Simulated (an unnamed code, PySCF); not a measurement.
# C8H6: results and run times by method

C8H6 (SMILES C#Cc1ccccc1) has 14 atoms, and is taken here as neutral and with spin multiplicity 1. A run at the CCSD(T)/def2-TZVPP level (332 basis functions) finished in 20 s in the unnamed code, on one NVIDIA H100 GPU and 2 threads of an AMD EPYC 7R13 (Zen 3).

Neighbour distances: C–C 1.20 to 1.42 Å, C–H 1.06 to 1.08 Å. Single points, run with the unnamed code. Each one ran with one NVIDIA H100 GPU and 2 threads of an AMD EPYC 7R13 (Zen 3).

| Method | Basis | Energy (hartree) | Correlation energy (hartree) | HOMO–LUMO gap (eV) | Dipole (D) | Wall time | Notes |
| --- | --- | --- | --- | --- | --- | --- | --- |
| LDA | def2-TZVPP (332 functions) | −305.65408 | – | 4.03 | – | 11 s |  |
| revPBE-D4 | def2-TZVPP (332 functions) | −308.46772 | – | 4.07 | – | 15 s |  |
| B97M-V | def2-TZVPP (332 functions) | −308.52694 | – | 4.41 | – | 11 s |  |
| r²SCAN-D4 | def2-TZVPP (332 functions) | −308.32552 | – | 4.36 | 0.72 | 13 s | also forces |
| BHLYP-D4 | def2-TZVPP (332 functions) | −308.33240 | – | 7.62 | – | 9.0 s |  |
| HSE06-D4 | def2-TZVPP (332 functions) | −308.12134 | – | 5.10 | – | 14 s |  |
| PBE0-D4 | def2-TZVPP (332 functions) | −308.13963 | – | 5.85 | – | 11 s |  |
| PBE-QIDH | def2-TZVPP (332 functions) | −308.07366 | – | – | – | 12 s | 8 frozen orbitals |
| MP2 | def2-QZVPP (636 functions) | −307.81474 | −1.31418 | – | – | 18 s | 8 frozen orbitals |
| RPA@PBE | def2-TZVPP (332 functions) | −308.36983 | −1.94795 | – | – | 14 s | 8 frozen orbitals |
| CCSD(T) | def2-TZVPP (332 functions) | −307.81678 | −1.32859 | – | – | 20 s | 8 frozen orbitals |

No ratio to LDA/def2-TZVPP is drawn for the higher levels, because of different settings or a GPU on a shared host. A busy host probably lengthened these runs.

Neighbour distances: C–C 1.20 to 1.42 Å, C–H 1.06 to 1.08 Å. Single points, run with PySCF 2.14.0. Settings: def2-SVP (142 functions). Hardware for each run: 1 thread of an Intel Xeon at 2.7 GHz.

| Method | Energy (hartree) | HOMO–LUMO gap (eV) | Dipole (D) | Notes |
| --- | --- | --- | --- | --- |
| PBE | −307.76784 | 4.10 | 0.63 |  |
| r²SCAN | −307.98019 | 4.41 | 0.65 |  |
| PBE0 | −307.79907 | 5.94 | 0.65 |  |
| B2PLYP | −307.83210 | – | – | 8 frozen orbitals |

Neighbour distances at the start: C–C 1.23 to 1.43 Å, C–H 1.08 to 1.10 Å. Geometry optimisations, run with the unnamed code. Each one ran with 4 threads of an Arm Neoverse V2.

| Method | Basis | Energy (hartree) | Dipole (D) | Wall time |
| --- | --- | --- | --- | --- |
| PBE-D4 | def2-SVP (142 functions) | −307.78607 | 0.62 | 8.5 s |
| r²SCAN-D4 | def2-TZVP (284 functions) | −308.32310 | 0.73 | 33 s |
| B3LYP-D4 | def2-TZVP (284 functions) | −308.53520 | 0.74 | 32 s |

No ratio to PBE-D4/def2-SVP is drawn for r²SCAN-D4/def2-TZVP or B3LYP-D4/def2-TZVP, since the runs differ in settings.

The CCSD(T)/def2-TZVPP run was launched with `dft run in.yaml --threads 2 --pin off --events-out ev --progress --plain --max-ram 32768MiB --backend cuda --devices 0, --max-vram 18GiB`.

Times are wall-clock times, each measured once on a shared host, where other jobs can slow it. Other jobs may have used the GPU too. The unnamed code was a development build of December 2026, and later builds may differ in speed. Unless noted, its times include a search for a lower state from other starts. Results belong to these settings; their convergence is not shown here.
